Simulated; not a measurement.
# SiH4F at 12 levels of theory: results, times and hardware

SiH4F has 6 atoms, and is taken here as neutral and with spin multiplicity 2. A run at the CCSD(T)/def2-TZVPP level (129 basis functions) took 20 s, on 2 threads of an Intel Xeon Platinum 8259CL (Cascade Lake). Every run below took under a minute.

Neighbour distances: Si–F 1.60 Å, Si–H 1.48 Å. No bond of normal length joins SiH3F and H, which come within 3.25 Å. Single points, run with an electronic-structure code. Settings: unrestricted. Hardware for each run: 2 threads of an Intel Xeon Platinum 8259CL (Cascade Lake).

| Method | Basis | Energy (hartree) | Correlation energy (hartree) | Wall time | Notes |
| --- | --- | --- | --- | --- | --- |
| BLYP-D4 | def2-TZVPP (129 functions) | −391.72948 | – | 2.5 s |  |
| PBE-D4 | def2-TZVPP (129 functions) | −391.48756 | – | 2.6 s |  |
| B97M-V | def2-TZVPP (129 functions) | −391.63052 | – | 4.6 s |  |
| r²SCAN-D4 | def2-TZVPP (129 functions) | −391.67210 | – | 2.9 s |  |
| HF | STO-3G (18 functions) | −385.85204 | – | 0.15 s |  |
| B3LYP-D4 | def2-TZVPP (129 functions) | −391.77571 | – | 2.6 s |  |
| PBE0-D4 | def2-TZVPP (129 functions) | −391.52152 | – | 2.2 s |  |
| ωB97M-V | def2-TZVPP (129 functions) | −391.68069 | – | 5.5 s |  |
| B2PLYP | def2-TZVPP (129 functions) | −391.56755 | – | 3.0 s | 6 frozen orbitals |
| MP2 | def2-QZVPP (247 functions) | −391.16372 | −0.41715 | 8.5 s | 6 frozen orbitals |
| RPA@PBE | def2-TZVPP (129 functions) | −391.36188 | −0.66085 | 2.7 s | 6 frozen orbitals |
| CCSD(T) | def2-TZVPP (129 functions) | −391.14686 | −0.41502 | 20 s | 6 frozen orbitals |

No ratio to PBE-D4/def2-TZVPP is drawn for the higher levels, because of different settings or searches for a lower state.

The CCSD(T)/def2-TZVPP run was launched with `dft run in.yaml --threads 2 --pin off --events-out ev --progress --plain --max-ram 4352MiB`.

Times are wall-clock times, each measured once on a host shared with other jobs, which makes it rough. The times of the program are those of a development build of December 2026. Unless noted, its times include a search for a lower state from other starts. Results belong to these settings; their convergence is not shown here.
